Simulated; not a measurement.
# What PBEsol and HSE06 cost for In32O46Cl2

The system is a supercell of composition In32O46Cl2 with a charge of +2 per cell. A run at the HSE06 level (80 atoms, 1×1×1 shifted k mesh) took 25 s, on one NVIDIA GB200 GPU and 8 threads of an Arm Neoverse V2. Every run below took under a minute.

Cell: 80 atoms, edges of 10.161 Å, angles of 90°, 13.12 Å³ per atom. Single point with forces, populations and analysis of states, run with an electronic-structure code. Settings: plane waves to 420 eV with PAW; a 1×1×1 shifted k mesh; no spin polarisation; symmetry off. HSE06 took 25 s on one NVIDIA GB200 GPU and 8 threads of an Arm Neoverse V2. Result: gap 3.62 eV, largest force 0.219 eV/Å.

Starting cell: 80 atoms, edges of 10.161 Å, angles of 90°, 13.12 Å³ per atom. Its atoms' positions may differ from those above. Relaxation of the atoms, computed with an electronic-structure code. Further output: populations. Settings: plane waves to 420 eV with PAW; a 1×1×1 shifted k mesh; no spin polarisation; symmetry off. PBEsol took 5.1 s on one NVIDIA GB200 GPU and 8 threads of an Arm Neoverse V2. Result: gap 2.13 eV.

The HSE06 run was launched with `dft run in.yaml --threads 8 --pin off --max-ram 118750MiB --runs-dir r --events-out ev --progress --plain --backend cuda --devices 0, --max-vram 170GiB`.

Times are wall-clock times, each measured once on a host shared with other jobs, which makes it rough. Other jobs may have used the GPU too. The times of the program are those of a development build of December 2026. Gaps lie between the cell's highest filled and lowest empty level on the k mesh. The results hold for the settings shown, and need not be converged.
